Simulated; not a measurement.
K4Cl4: results and run times by method

K4Cl4 has 8 atoms, and is taken here as neutral and with spin multiplicity 1. A run at the RPA@PBE/def2-TZVP level (280 basis functions) finished in 6.5 s, on 4 threads of an Intel Xeon Platinum 8581C (Emerald Rapids), building on an earlier run.

Neighbour distances: K–Cl 2.85 Å. Single points, computed with an electronic-structure code. Settings: no search from other starts. Each run used 4 threads of an Intel Xeon Platinum 8581C (Emerald Rapids).

Method     Basis                      Energy (hartree)  Correlation energy (hartree)  HOMO–LUMO gap (eV)  Dipole (D)  Wall time  Notes
PBE-D4     def2-TZVP (280 functions)  −4239.39171       –                             4.52                0.02        2.8 s      started from an earlier run; also forces
r²SCAN-D4  def2-TZVP (280 functions)  −4240.76430       –                             5.42                –           5.5 s      started from an earlier run
HF         STO-3G (88 functions)      −4191.22967       –                             12.55               –           0.40 s
BHLYP-D4   def2-TZVP (280 functions)  −4241.08496       –                             7.89                –           6.5 s      started from an earlier run
PBE0-D4    def2-TZVP (280 functions)  −4239.73944       –                             6.37                –           6.0 s      started from an earlier run
ωB97X-V    def2-TZVP (280 functions)  −4240.42982       –                             9.91                –           12 s       started from an earlier run
MP2        def2-TZVP (280 functions)  −4236.57691       −1.42374                      –                   –           4.7 s      40 frozen orbitals; started from an earlier run
RPA@PBE    def2-TZVP (280 functions)  −4237.34425       −2.25089                      –                   –           6.5 s      40 frozen orbitals; started from an earlier run

No ratio to PBE-D4/def2-TZVP is drawn for the higher levels, since the runs differ in settings.

The RPA@PBE/def2-TZVP run was launched with:
    dft run in.yaml --threads 4 --pin off --events-out ev --progress --plain --max-ram 4787MiB

Each time is the wall time of a single run on a host shared with other jobs, which makes it rough. The program was a development build of December 2026, and later builds may differ in speed. Results belong to these settings; their convergence is not shown here.
